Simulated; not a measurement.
# How long does CCSD(T) take for AlN2H2F?

AlN2H2F (SMILES [F][AlH-]1[N]=[NH+]1) has 6 atoms, and is taken here as neutral and with spin multiplicity 1. A run at the CCSD(T)/def2-TZVPP level (163 basis functions) needed 1.8 min, on 1 thread of an AMD EPYC (Zen 3). Every run below took under five minutes.

Neighbour distances include: Al–F 1.67 Å, Al–N 1.91 to 1.94 Å, N–N 1.25 Å, Al–H 1.56 Å. Single points, computed with an electronic-structure code. Each run used 1 thread of an AMD EPYC (Zen 3).
- PBE0 (def2-TZVPD, 175 functions; also forces): 11 s; energy −452.77714 hartree, HOMO–LUMO gap 4.79 eV, dipole 2.65 D
- CCSD(T) (def2-TZVPP, 163 functions; 8 frozen orbitals): 1.8 min; energy −452.32618 hartree, correlation energy −0.76598 hartree

No ratio is drawn from the two times, since the runs differ in settings.

Another geometry was used too. Neighbour distances include: Al–F 1.65 Å, Al–N 1.90 to 1.92 Å, N–N 1.25 Å, Al–H 1.50 Å. Single point, computed with an electronic-structure code. Settings: def2-SVP (70 functions); no search from other starts. r²SCAN-D4 took 3.3 s on 1 thread of an AMD EPYC (Zen 3). Result: energy −452.63768 hartree, HOMO–LUMO gap 2.55 eV.

The CCSD(T)/def2-TZVPP run was launched with `dft run input.yaml --threads 1 --pin off --max-ram 2610MiB --events-out events.jsonl --progress --plain --runs-dir runs`.

Each time is the wall time of a single run on a shared host, where other jobs can slow it. The times of the program are those of a development build of December 2026. Unless noted, its times include a search for a lower state from other starts. Results belong to these settings; their convergence is not shown here.
